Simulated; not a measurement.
The cost of calculations on Cs3Cl3

Cs3Cl3 has 6 atoms, and is taken here as neutral and with spin multiplicity 1. A run at the CCSD(T)/def2-SVP level (126 basis functions) took 25 s, on 4 threads of an Arm Neoverse V1, building on an earlier run. Every run below took under a minute.

Neighbour distances: Cs–Cs 4.12 to 4.80 Å, Cs–Cl 3.16 to 3.41 Å. Single points, run with an electronic-structure code. Settings: no search from other starts; core potential; started from an earlier run. Hardware for each run: 4 threads of an Arm Neoverse V1.

Method      Basis                      Energy (hartree)  Correlation energy (hartree)  HOMO–LUMO gap (eV)  Wall time  Notes
BLYP-D4     def2-TZVP (198 functions)  −1441.34498       –                             3.18                6.0 s
PBE-D4      def2-TZVP (198 functions)  −1440.90723       –                             3.35                4.9 s
B97M-V      def2-TZVP (198 functions)  −1441.13640       –                             3.74                22 s
r²SCAN-D4   def2-TZVP (198 functions)  −1441.40144       –                             4.22                11 s
HSE06-D4    def2-TZVP (198 functions)  −1440.97383       –                             4.41                7.0 s
LC-ωPBE     def2-TZVP (198 functions)  −1441.15354       –                             8.69                6.5 s
r²SCAN0-D4  def2-TZVP (198 functions)  −1441.34104       –                             5.62                14 s
B2PLYP      def2-TZVP (198 functions)  −1440.81758       –                             –                   10 s       15 frozen orbitals
MP2         def2-TZVP (198 functions)  −1439.36148       −0.90628                      –                   3.1 s      15 frozen orbitals
RPA@PBE     def2-TZVP (198 functions)  −1439.83831       −1.43010                      –                   9.5 s      15 frozen orbitals
CCSD(T)     def2-SVP (126 functions)   −1438.58277       −0.58752                      –                   25 s       15 frozen orbitals

No ratio to PBE-D4/def2-TZVP is drawn for the higher levels, because of different settings or a start from an earlier run.

The CCSD(T)/def2-SVP run was launched with:
    dft run in.yaml --threads 4 --pin off --events-out ev --progress --plain --max-ram 3916MiB

Times are wall-clock times, each measured once on a host shared with other jobs, which makes it rough. The times of the program are those of a development build of December 2026. The results hold for the settings shown, and need not be converged.
